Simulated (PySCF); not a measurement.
# Timings for C7H13Br3: OPBE and PBE0

C7H13Br3 (SMILES CC(Br)CC(Br)CC(C)Br) has 23 atoms, and is taken here as neutral and with spin multiplicity 1. An NMR calculation at the PBE0/6-31G* level (220 basis functions) took 69 s in PySCF, on 1 thread of an Arm Neoverse V2. Every run below took under five minutes.

Neighbour distances: C–Br 1.98 to 1.99 Å, C–C 1.51 to 1.53 Å, C–H 1.09 Å. NMR calculations, run with PySCF 2.14.0 (with in-house routines). Settings: 6-31G* (220 functions); density fitting. Hardware for each run: 1 thread of an Arm Neoverse V2.

| Method | Mean C shielding (ppm) | Mean H shielding (ppm) | HOMO–LUMO gap (eV) | Wall time |
| --- | --- | --- | --- | --- |
| OPBE | 149.2 | 29.79 | 5.29 | 80 s |
| PBE0 | 149.2 | 29.82 | 7.48 | 69 s |

With matching settings and hardware, PBE0 took about 0.86 times as long as OPBE. A ratio under one can come from fewer iterations or a quieter host.

Each time is the wall time of a single run on a host shared with other jobs, which makes it rough. The results hold for the settings shown, and need not be converged.
